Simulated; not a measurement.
Timings for SiHCl2: PBE, CCSD(T) and more

SiHCl2 has 4 atoms, and is taken here as neutral and with spin multiplicity 2. A run at the CCSD(T)/def2-TZVPP level (140 basis functions) took 44 s, on 2 threads of an Arm Neoverse V2. Every run below took under a minute.

Neighbour distances: Si–Cl 2.11 Å, Cl–H 1.29 Å. No bond of normal length joins SiCl and HCl, which come within 2.77 Å. Single points, run with an electronic-structure code. Settings: def2-TZVPP (140 functions); unrestricted. Hardware for each run: 2 threads of an Arm Neoverse V2.

Method     Energy (hartree)  Correlation energy (hartree)  Wall time  Notes
PBE-D4     −1209.98939       –                             3.9 s
r²SCAN-D4  −1210.41768       –                             10 s
B3LYP-D4   −1210.56504       –                             4.2 s
PBE0-D4    −1210.08589       –                             4.6 s
ωB97M-V    −1210.44148       –                             26 s
CCSD(T)    −1209.08092       −0.54461                      44 s       15 frozen orbitals

No ratio to PBE-D4 is drawn for the higher levels, because of different settings or searches for a lower state.

The CCSD(T) run was launched with:
    dft run in.yaml --threads 2 --pin off --events-out ev --progress --plain --max-ram 4352MiB

Each time is the wall time of a single run on a host shared with other jobs, which makes it rough. The program was a development build of December 2026, and later builds may differ in speed. Unless noted, its times include a search for a lower state from other starts. Results belong to these settings; their convergence is not shown here.
